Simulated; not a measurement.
# What SVWN5 and PBE0 cost for AlAsH6O3

AlAsH6O3 has 11 atoms, and is taken here with a charge of +1 and with spin multiplicity 2. A run at the PBE0/def2-SVPD level (179 basis functions) finished in 19 s, on 2 threads of an Arm Neoverse V1.

Neighbour distances: Al–As 2.64 Å, Al–O 1.72 Å, As–H 1.51 Å, O–H 0.96 Å. Single point, run with an electronic-structure code. Settings: def2-SVPD (179 functions); unrestricted. PBE0 took 19 s on 2 threads of an Arm Neoverse V1. Result: energy −2706.25806 hartree.

Another geometry was used too. Neighbour distances: Al–As 2.64 Å, Al–O 1.60 to 1.86 Å, As–H 1.39 to 1.65 Å, O–H 0.92 to 0.93 Å. The geometry need not be a minimum. Single point with forces, run with an electronic-structure code. Settings: pcseg-2 (251 functions); unrestricted; density fitting. SVWN5 took 22 s on 8 threads of an AMD EPYC. Result: energy −2701.58674 hartree.

The PBE0/def2-SVPD run was launched with `dft run input.yaml --threads 2 --pin off --max-ram 5220MiB --events-out events.jsonl --progress --plain --runs-dir runs`.

Each time is the wall time of a single run on a host shared with other jobs, which makes it rough. The program was a development build of December 2026, and later builds may differ in speed. Unless noted, its times include a search for a lower state from other starts. The results hold for the settings shown, and need not be converged.
